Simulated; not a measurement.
How long does r²SCAN take for AlSnNH4?

AlSnNH4 (SMILES [NH2][AlH][SnH]) has 7 atoms, and is taken here as neutral and with spin multiplicity 1. A run at the r²SCAN-D4/def2-SVP level (78 basis functions) finished in 4.2 s, on 1 thread of an Intel Xeon at 2.5 GHz (Skylake/Cascade Lake).

Neighbour distances include: Al–Sn 2.58 Å, Al–N 1.84 Å, Sn–H 1.79 Å, Al–H 1.57 Å. Single points, run with an electronic-structure code. Hardware for each run: 1 thread of an Intel Xeon at 2.5 GHz (Skylake/Cascade Lake).

Method     Basis                    Energy (hartree)  Wall time  Notes
r²SCAN-D4  def2-SVP (78 functions)  −513.77961        4.2 s      no search from other starts; core potential
HF         STO-3G (45 functions)    −6258.31567       1.7 s

No cost ratio is given, since the runs differ in settings.

The r²SCAN-D4/def2-SVP run was launched with:
    dft run input.yaml --threads 1 --pin off --max-ram 2610MiB --events-out events.jsonl --progress --plain --runs-dir runs

Times are wall-clock times, each measured once on a shared host, where other jobs can slow it. The times of the program are those of a development build of December 2026. Unless noted, its times include a search for a lower state from other starts. Results belong to these settings; their convergence is not shown here.
